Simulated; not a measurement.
What PBE and RPA@PBE cost for Ga5H5

Ga5H5 has 10 atoms, and is taken here as neutral and with spin multiplicity 1. A run at the RPA@PBE/def2-TZVP level (270 basis functions) finished in 14 s, on 4 threads of an Arm Neoverse V1, building on an earlier run. Every run below took under a minute.

Neighbour distances: Ga–Ga 2.42 to 2.78 Å, Ga–H 1.56 to 1.87 Å. Single points, computed with an electronic-structure code. Each one ran with 4 threads of an Arm Neoverse V1.

Method            Basis                       Energy (hartree)  Correlation energy (hartree)  HOMO–LUMO gap (eV)  Dipole (D)  Wall time  Notes
PBE-D4            def2-TZVP (270 functions)   −9625.84757       –                             1.60                –           6.0 s      no search from other starts; started from an earlier run
B97M-V            def2-TZVP (270 functions)   −9625.43995       –                             1.72                –           25 s       no search from other starts; started from an earlier run
r²SCAN-D4         def2-TZVP (270 functions)   −9627.23416       –                             1.75                –           13 s       no search from other starts; started from an earlier run
HF                6-31G (145 functions)       −9617.39503       –                             5.95                –           3.6 s      no search from other starts
HSE06-D3(BJ)-ATM  cc-pVTZ-DK (285 functions)  −9721.13647       –                             –                   0.42        24 s       also forces
PBE0-D4           def2-TZVP (270 functions)   −9626.02547       –                             2.75                0.32        23 s       no search from other starts; started from an earlier run; also forces
r²SCAN0-D4        def2-TZVP (270 functions)   −9627.09161       –                             2.85                –           22 s       no search from other starts; started from an earlier run
PBE-QIDH          def2-TZVP (270 functions)   −9624.30366       –                             –                   –           22 s       45 frozen orbitals; no search from other starts; started from an earlier run
MP2               def2-TZVP (270 functions)   −9620.25683       −1.18371                      –                   –           21 s       45 frozen orbitals; no search from other starts; started from an earlier run
RPA@PBE           def2-TZVP (270 functions)   −9620.73465       −1.80259                      –                   –           14 s       45 frozen orbitals; no search from other starts; started from an earlier run

No ratio to PBE-D4/def2-TZVP is drawn for the higher levels, because of different settings or a start from an earlier run.

The RPA@PBE/def2-TZVP run was launched with:
    dft run in.yaml --threads 4 --pin off --events-out ev --progress --plain --max-ram 4787MiB

Times are wall-clock times, each measured once on a shared host, where other jobs can slow it. The program was a development build of December 2026, and later builds may differ in speed. Unless noted, its times include a search for a lower state from other starts. The results hold for the settings shown, and need not be converged.
